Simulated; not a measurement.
# The cost of calculations on LiBSiH3O

LiBSiH3O has 7 atoms, and is taken here as neutral and with spin multiplicity 2. A run at the CCSD(T)/def2-TZVPP level (165 basis functions) needed 1.8 min, on 2 threads of an Arm Neoverse V2.

Neighbour distances include: B–Si 2.03 Å, B–O 1.31 Å, Li–O 1.63 Å, Si–H 1.49 to 1.50 Å. Single points, run with an electronic-structure code. Settings: def2-TZVPP (165 functions); unrestricted. Each one ran with 2 threads of an Arm Neoverse V2.
- PBE-D4: 3.9 s; energy −398.67789 hartree
- r²SCAN-D4: 7.5 s; energy −398.88751 hartree
- B3LYP-D4: 4.9 s; energy −399.01713 hartree
- PBE0-D4: 4.3 s; energy −398.71392 hartree
- ωB97M-V: 17 s; energy −398.89887 hartree
- CCSD(T) (7 frozen orbitals): 1.8 min; energy −398.30495 hartree, correlation energy −0.53851 hartree

No ratio to PBE-D4 is drawn for the higher levels, because of different settings or searches for a lower state.

The CCSD(T) run was launched with `dft run in.yaml --threads 2 --pin off --events-out ev --progress --plain --max-ram 4352MiB`.

Times are wall-clock times, each measured once on a shared host, where other jobs can slow it. The times of the program are those of a development build of December 2026. Unless noted, its times include a search for a lower state from other starts. The results hold for the settings shown, and need not be converged.
